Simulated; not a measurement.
# Timings for In3As3H12: PBE, PBE0 and more

In3As3H12 has 18 atoms, and is taken here with a charge of −1 and with spin multiplicity 2. A run at the PBE0-D4/def2-TZVP level (366 basis functions) finished in 17 s, on one NVIDIA H100 GPU and 2 threads of an AMD EPYC 7R13 (Zen 3). Every run below took under a minute.

Neighbour distances: In–As 2.72 Å, In–H 1.72 Å, As–H 1.51 Å. Single points, run with an electronic-structure code. Settings: def2-TZVP (366 functions); unrestricted; no search from other starts; core potential. Each one ran with one NVIDIA H100 GPU and 2 threads of an AMD EPYC 7R13 (Zen 3).
- PBE-D4 (started from an earlier run): 14 s; energy −7284.27045 hartree
- B97M-V (started from an earlier run): 14 s; energy −7284.06305 hartree
- PBE0-D4: 17 s; energy −7284.47301 hartree

No ratio to PBE-D4 is drawn for B97M-V or PBE0-D4, because of different settings or a start from an earlier run. The highest filled level lies above zero in at least one run, where the extra charge is then held only by the finite basis. A busy host probably lengthened the run of PBE-D4.

The PBE0-D4 run was launched with `dft run in.yaml --threads 2 --pin off --events-out ev --progress --plain --max-ram 32768MiB --backend cuda --devices 0, --max-vram 18GiB`.

Each time is the wall time of a single run on a shared host, where other jobs can slow it. Other jobs may have used the GPU too. The program was a development build of December 2026, and later builds may differ in speed. The results hold for the settings shown, and need not be converged.
